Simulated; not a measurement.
# How long does CCSD(T) take for InBSiO?

InBSiO (SMILES [O][B][Si][In]) has 4 atoms, and is taken here as neutral and with spin multiplicity 3, which need not be its ground state. A run at the CCSD(T)/def2-TZVPP level (154 basis functions) took 4.3 min, on 1 thread of an Intel Xeon 6975P-C (Granite Rapids). Every run below took under five minutes.

Neighbour distances: In–Si 2.67 Å, B–Si 2.01 Å, B–O 1.22 Å. Single points, run with an electronic-structure code. Settings: unrestricted; core potential. Each run used 1 thread of an Intel Xeon 6975P-C (Granite Rapids).
- PBE0 (def2-TZVPD, 176 functions; also forces): 10 s; energy −579.53195 hartree, dipole 4.72 D
- CCSD(T) (def2-TZVPP, 154 functions; 11 frozen orbitals): 4.3 min; energy −578.47231 hartree, correlation energy −0.70500 hartree

No ratio is drawn from the two times, since the runs differ in settings.

The CCSD(T)/def2-TZVPP run was launched with `dft run input.yaml --threads 1 --pin off --max-ram 2610MiB --events-out events.jsonl --progress --plain --runs-dir runs`.

Each time is the wall time of a single run on a shared host, where other jobs can slow it. The program was a development build of December 2026, and later builds may differ in speed. Unless noted, its times include a search for a lower state from other starts. Results belong to these settings; their convergence is not shown here.
